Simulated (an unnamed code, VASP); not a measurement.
# The cost of calculations on YbAs

The system is a crystal of composition YbAs. A run at the r²SCAN50 level (2 atoms, 4×4×4 k mesh) finished in 42 min in VASP, with 4 MPI ranks on an Intel Xeon Platinum 8488C (Sapphire Rapids).

Cell: 2 atoms, space group Fm-3m, edges of 4.029 Å, angles of 60°, 23.12 Å³ per atom. Single points with populations, computed with VASP 6.6.1. Settings: spin-polarised.

| Method | Basis | k mesh | Gap (eV) | Pressure (GPa) | Net moment (μB) | Wall time | Hardware | Notes |
| --- | --- | --- | --- | --- | --- | --- | --- | --- |
| PBE | PAW (As, Yb), 600 eV | 6×6×6 | none | 4.0 | 0.00 | 2.7 min | 1 MPI rank, Intel Xeon Platinum 8375C (Ice Lake) |  |
| r²SCAN+U | PAW (As, Yb), 800 eV | 8×8×8 | none | 4.9 | 0.00 | 6.0 min | 1 MPI rank, Intel Xeon 6975P-C (Granite Rapids) | U = 7 eV on Yb |
| r²SCAN50 | PAW (As, Yb), 800 eV | 4×4×4 | none | 6.4 | 0.16 | 42 min | 4 MPI ranks, Intel Xeon Platinum 8488C (Sapphire Rapids) |  |

No ratio to PBE is drawn for r²SCAN+U or r²SCAN50, since the runs differ in hardware and settings. The times of r²SCAN+U and r²SCAN50 include a first step with PBE, which took 2.3 min and 40 s.

The starting cell is the same as above. Relaxations of cell and atoms, run with the unnamed code. Settings: plane waves to 420 eV with PAW.

| Method | k mesh | Relaxed volume (Å³/atom) | Gap (eV) | Net moment (μB) | Notes |
| --- | --- | --- | --- | --- | --- |
| PBE | 16×16×16 | 24.46 | none | – | no spin polarisation; also fields on a grid |
| PBEsol0 | 4×4×4 | 24.32 | none | 0.16 | spin-polarised |

Each step of the r²SCAN50 run was launched with `mpirun -np 4 vasp_std > vasp.out`.

Each time is the wall time of a single run on a shared host, where other jobs can slow it. The 4×4×4 mesh is coarse, and a denser one would cost more. Some runs may not have reached the lowest state. The results hold for the settings shown, and need not be converged.
